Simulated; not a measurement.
# Cu16Al16S31: results and run times by method

The system is a supercell of composition Cu16Al16S31. A run at the HSE06 level (63 atoms, 1×1×1 shifted k mesh) needed 18 s, on one NVIDIA GB200 GPU and 8 threads of an Arm Neoverse V2. Every run below took under a minute.

Cell: 63 atoms, edges of 10.509, 10.509 and 10.460 Å, angles of 90°, 18.34 Å³ per atom. Single point with forces, populations and analysis of states, computed with an electronic-structure code. Settings: plane waves to 420 eV with PAW; a 1×1×1 shifted k mesh; no spin polarisation; symmetry off. HSE06 took 18 s on one NVIDIA GB200 GPU and 8 threads of an Arm Neoverse V2. Result: gap 2.36 eV, largest force 0.605 eV/Å.

The forces show that the atoms are well away from equilibrium.

Starting cell: 63 atoms, edges of 10.509, 10.509 and 10.460 Å, angles of 90°, 18.34 Å³ per atom. Its atoms' positions may differ from those above. Relaxation of the atoms, run with an electronic-structure code. Further output: populations. Settings: plane waves to 420 eV with PAW; a 1×1×1 shifted k mesh; no spin polarisation; symmetry off. PBEsol took 9.4 s on one NVIDIA GB200 GPU and 8 threads of an Arm Neoverse V2. Result: gap 1.30 eV.

The HSE06 run was launched with `dft run in.yaml --threads 8 --pin off --max-ram 118750MiB --runs-dir r --events-out ev --progress --plain --backend cuda --devices 0, --max-vram 170GiB`.

Times are wall-clock times, each measured once on a host shared with other jobs, which makes it rough. Other jobs may have used the GPU too. The program was a development build of December 2026, and later builds may differ in speed. Gaps lie between the cell's highest filled and lowest empty level on the k mesh. Results belong to these settings; their convergence is not shown here.
